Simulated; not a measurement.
# Ge2Si2H10: results and run times by method

Ge2Si2H10 (SMILES [SiH3][GeH2][GeH2][SiH3]) has 14 atoms, and is taken here as neutral and with spin multiplicity 3, which need not be its ground state. A run at the B3LYP/x2c-TZVPPall level (320 basis functions) needed 54 s, on 4 threads of an Arm Neoverse V2.

Neighbour distances: Ge–Ge 2.43 Å, Ge–Si 2.38 Å, Ge–H 1.54 Å, Si–H 1.49 Å. Single points, run with an electronic-structure code. Settings: unrestricted. Each run used 4 threads of an Arm Neoverse V2.

| Method | Basis | Energy (hartree) | Correlation energy (hartree) | Wall time | Notes |
| --- | --- | --- | --- | --- | --- |
| B3LYP | x2c-TZVPPall (320 functions) | −4783.80227 | – | 54 s | density fitting |
| BCCD(T) | STO-3G (64 functions) | −4680.48452 | −0.21350 | 5.5 s | 38 frozen orbitals |

No cost ratio is given, since the runs differ in settings.

The B3LYP/x2c-TZVPPall run was launched with `dft run in.yaml --threads 4 --pin off --events-out ev --progress --plain --max-ram 11315MiB`.

Times are wall-clock times, each measured once on a host shared with other jobs, which makes it rough. The times of the program are those of a development build of December 2026. Unless noted, its times include a search for a lower state from other starts. Results belong to these settings; their convergence is not shown here.
